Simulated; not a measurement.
# AlNH2Se: results and run times by method

AlNH2Se (SMILES [NH2][Al+][Se-]) has 5 atoms, and is taken here as neutral and with spin multiplicity 1. A run at the CCSD(T)/def2-TZVPP level (149 basis functions) finished in 21 s, on 2 threads of an Arm Neoverse V1. Every run below took under a minute.

Neighbour distances: Al–Se 2.14 Å, Al–N 1.76 Å, N–H 1.01 Å. Single points, run with an electronic-structure code. Each one ran with 2 threads of an Arm Neoverse V1.

| Method | Basis | Energy (hartree) | Correlation energy (hartree) | HOMO–LUMO gap (eV) | Dipole (D) | Wall time | Notes |
| --- | --- | --- | --- | --- | --- | --- | --- |
| PBE0 | def2-TZVPD (155 functions) | −2699.57722 | – | 4.65 | 5.15 | 3.3 s | also forces |
| CCSD(T) | def2-TZVPP (149 functions) | −2698.06288 | −0.58087 | – | – | 21 s | 15 frozen orbitals |

No cost ratio is given, since the runs differ in settings.

Another geometry was used too. Neighbour distances: Al–Se 2.18 Å, Al–N 1.78 Å, N–H 1.02 Å. Single point, computed with an electronic-structure code. Settings: def2-SVP (74 functions); no search from other starts. r²SCAN-D4 took 1.2 s on 2 threads of an Arm Neoverse V1. Result: energy −2699.52917 hartree.

The CCSD(T)/def2-TZVPP run was launched with `dft run input.yaml --threads 2 --pin off --max-ram 4350MiB --events-out events.jsonl --progress --plain --runs-dir runs`.

Each time is the wall time of a single run on a shared host, where other jobs can slow it. The program was a development build of December 2026, and later builds may differ in speed. Unless noted, its times include a search for a lower state from other starts. The results hold for the settings shown, and need not be converged.
